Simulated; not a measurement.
# What HF and r²SCAN cost for MoH2O3F2

MoH2O3F2 has 8 atoms, and is taken here as neutral and with spin multiplicity 3, which need not be its ground state. A run at the r²SCAN-D4/def2-SVP level (111 basis functions) took 2.7 s, on 2 threads of an Intel Xeon 6975P-C (Granite Rapids). Every run below took under ten seconds.

Neighbour distances: Mo–F 1.87 Å, Mo–O 1.67 to 1.73 Å, F–H 0.95 Å, O–H 0.96 Å. No bond of normal length joins MoHO3F and HF, which come within 1.91 Å. Single points, run with an electronic-structure code. Settings: unrestricted. Each one ran with 2 threads of an Intel Xeon 6975P-C (Granite Rapids).

| Method | Basis | Energy (hartree) | Wall time | Notes |
| --- | --- | --- | --- | --- |
| r²SCAN-D4 | def2-SVP (111 functions) | −494.28437 | 2.7 s | no search from other starts; core potential |
| HF | STO-3G (54 functions) | −4354.72750 | 3.9 s |  |

No ratio is drawn from the two times, since the runs differ in settings. ⟨S²⟩ of the unrestricted determinant reaches 2.37, against 2.00 for a pure spin state.

The r²SCAN-D4/def2-SVP run was launched with `dft run input.yaml --threads 2 --pin off --max-ram 5220MiB --events-out events.jsonl --progress --plain --runs-dir runs`.

Times are wall-clock times, each measured once on a shared host, where other jobs can slow it. The times of the program are those of a development build of December 2026. Unless noted, its times include a search for a lower state from other starts. The results hold for the settings shown, and need not be converged.
